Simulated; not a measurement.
What HF and r²SCAN cost for C4H10Al

C4H10Al (SMILES CC[CH+][CH2][AlH2]) has 15 atoms, and is taken here with a charge of +1 and with spin multiplicity 1. A run at the r²SCAN-D4/def2-SVP level (124 basis functions) finished in 1.9 s, on 2 threads of an Arm Neoverse V2. Every run below took under ten seconds.

Neighbour distances: Al–C 2.21 Å, C–C 1.36 to 1.52 Å, Al–H 1.53 Å, C–H 1.09 to 1.12 Å. Single points, run with an electronic-structure code. Each one ran with 2 threads of an Arm Neoverse V2.

Method     Basis                     Energy (hartree)  Wall time  Notes
r²SCAN-D4  def2-SVP (124 functions)  −400.24951        1.9 s      no search from other starts
HF         STO-3G (39 functions)     −394.25676        0.16 s

No cost ratio is given, since the runs differ in settings.

The r²SCAN-D4/def2-SVP run was launched with:
    dft run input.yaml --threads 2 --pin off --max-ram 4350MiB --events-out events.jsonl --progress --plain --runs-dir runs

Each time is the wall time of a single run on a host shared with other jobs, which makes it rough. The times of the program are those of a development build of December 2026. Unless noted, its times include a search for a lower state from other starts. The results hold for the settings shown, and need not be converged.
